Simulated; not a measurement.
# The cost of calculations on Al2Te2

Al2Te2 has 4 atoms, and is taken here as neutral and with spin multiplicity 1. A run at the CCSD(T)/def2-TZVPP level (184 basis functions) took 66 s, on 4 threads of an Arm Neoverse V1, building on an earlier run. Every run below took under five minutes.

Neighbour distances: Te–Te 2.81 Å, Al–Te 2.87 Å. Single points, computed with an electronic-structure code. Settings: no search from other starts; core potential; started from an earlier run. Each run used 4 threads of an Arm Neoverse V1.

| Method | Basis | Energy (hartree) | Correlation energy (hartree) | HOMO–LUMO gap (eV) | Dipole (D) | Wall time | Notes |
| --- | --- | --- | --- | --- | --- | --- | --- |
| LDA | def2-TZVP (174 functions) | −1018.16715 | – | 1.99 | – | 1.0 s |  |
| PBE-D4 | def2-TZVP (174 functions) | −1020.75015 | – | 2.05 | 0.78 | 1.9 s | also forces |
| r²SCAN-D4 | def2-TZVP (174 functions) | −1021.16482 | – | 2.24 | – | 3.7 s |  |
| B3LYP-D4 | def2-TZVP (174 functions) | −1021.24462 | – | 3.27 | – | 2.6 s |  |
| PBE0-D4 | def2-TZVP (174 functions) | −1020.82044 | – | 3.58 | – | 2.7 s |  |
| CCSD(T) | def2-TZVPP (184 functions) | −1018.97576 | −1.03828 | – | – | 66 s | 18 frozen orbitals |

No ratio to PBE-D4/def2-TZVP is drawn for the higher levels, since the runs differ in settings.

The CCSD(T)/def2-TZVPP run was launched with `dft run in.yaml --threads 4 --pin off --events-out ev --progress --plain --max-ram 4787MiB`.

Each time is the wall time of a single run on a host shared with other jobs, which makes it rough. The times of the program are those of a development build of December 2026. The results hold for the settings shown, and need not be converged.
